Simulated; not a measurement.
# LiSiH2O at 2 levels of theory: results, times and hardware

LiSiH2O has 5 atoms, and is taken here with a charge of +1 and with spin multiplicity 1. A run at the r²SCAN-D4/def2-SVP level (51 basis functions) took 3.3 s, on 1 thread of an AMD EPYC (Zen 3). Every run below took under ten seconds.

Neighbour distances: Si–O 1.51 Å, Li–O 1.71 Å. No bond of normal length joins LiSiO, H and H, which come within 0.83 Å. Single points, run with an electronic-structure code. Hardware for each run: 1 thread of an AMD EPYC (Zen 3).

| Method | Basis | Energy (hartree) | Wall time | Notes |
| --- | --- | --- | --- | --- |
| r²SCAN-D4 | def2-SVP (51 functions) | −373.01560 | 3.3 s | no search from other starts |
| HF | STO-3G (21 functions) | −367.83570 | 0.44 s |  |

No cost ratio is given, since the runs differ in settings.

The r²SCAN-D4/def2-SVP run was launched with `dft run input.yaml --threads 1 --pin off --max-ram 2610MiB --events-out events.jsonl --progress --plain --runs-dir runs`.

Times are wall-clock times, each measured once on a host shared with other jobs, which makes it rough. The program was a development build of December 2026, and later builds may differ in speed. Unless noted, its times include a search for a lower state from other starts. Results belong to these settings; their convergence is not shown here.
